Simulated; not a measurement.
C6H19AlGeO: results and run times by method

C6H19AlGeO has 28 atoms, and is taken here as neutral and with spin multiplicity 1. A run at the CCSD(T)/def2-TZVPP level finished in 2.8 min, on one NVIDIA H100 GPU and 4 threads of an AMD EPYC 7R13 (Zen 3). Every run below took under five minutes.

Neighbour distances include: Ge–O 1.80 Å, Al–O 1.90 Å, Al–C 1.97 to 2.14 Å, C–C 1.53 Å. The geometry comes from a search for a transition state. Single points, computed with an electronic-structure code. Settings: def2-TZVPP. Hardware for each run: one NVIDIA H100 GPU and 4 threads of an AMD EPYC 7R13 (Zen 3).

Method     Energy (hartree)  Dipole (D)  Wall time  Notes
PBE-D4     −2634.01657       1.75        7.1 s      also forces
r²SCAN-D4  −2634.66526       1.84        5.0 s      also forces
B3LYP-D4   −2635.00828       1.90        5.8 s      also forces
PBE0-D4    −2634.14203       1.88        4.3 s      also forces
ωB97M-V    −2634.56499       2.00        8.9 s      also forces
B2PLYP     −2634.10454       –           5.2 s
MP2        −2632.23164       –           8.2 s
CCSD(T)    −2632.39103       –           2.8 min

No ratio to PBE-D4 is drawn for the higher levels, because of different settings or a GPU on a shared host.

Times are wall-clock times, each measured once on a shared host, where other jobs can slow it. Other jobs may have used the GPU too. The program was a development build of December 2026, and later builds may differ in speed. Unless noted, its times include a search for a lower state from other starts. Results belong to these settings; their convergence is not shown here.
